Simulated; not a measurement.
# What PBE and HSE06 cost for Cd2TeO

The system is a crystal of composition Cd2TeO. A run at the HSE06 level (4 atoms, 4×4×4 k mesh) needed 39 s, on 4 threads of an Arm Neoverse N1.

Cell: 4 atoms, space group R-3m, edges of 6.779 Å, angles of 32.4°, 19.84 Å³ per atom. Single points with forces and stress, run with an electronic-structure code. Settings: no spin polarisation.

| Method | Basis | k mesh | Gap (eV) | Pressure (GPa) | Largest force (eV/Å) | Wall time | Hardware | Notes |
| --- | --- | --- | --- | --- | --- | --- | --- | --- |
| PBE | PAW, 420 eV | 8×8×8 | none | 2.2 | 0.049 | 20 s | 2 threads, Intel Xeon at 2.5 GHz (Skylake/Cascade Lake) | also bands on a path and fields on a grid |
| r²SCAN | PAW, 500 eV | 8×8×8 | none | 0.0 | 0.002 | 35 s | 2 threads, Intel Xeon at 2.5 GHz (Skylake/Cascade Lake) | also bands on a path and fields on a grid |
| HSE06 | PAW, 420 eV | 4×4×4 | none | 0.1 | 0.283 | 39 s | 4 threads, Arm Neoverse N1 |  |

No ratio to PBE is drawn for r²SCAN or HSE06, since the runs differ in hardware or settings.

Starting cell: 4 atoms, space group R-3m, edges of 6.892 Å, angles of 32°, 20.42 Å³ per atom. Relaxation of cell and atoms, run with an electronic-structure code. Further output: fields on a grid. Settings: plane waves to 500 eV with PAW; an 8×8×8 k mesh; no spin polarisation. r²SCAN took 2.4 min on 2 threads of an Intel Xeon at 2.5 GHz (Skylake/Cascade Lake). Result: relaxed volume 19.84 Å³/atom, no gap.

The HSE06 run was launched with `dft run input.yaml --threads 4 --pin off --max-ram 3686MiB --backend cpu --events-out ev --progress --plain --runs-dir out`.

Times are wall-clock times, each measured once on a host shared with other jobs, which makes it rough. The program was a development build of December 2026, and later builds may differ in speed. The 4×4×4 mesh is coarse, and a denser one would cost more. Results belong to these settings; their convergence is not shown here.
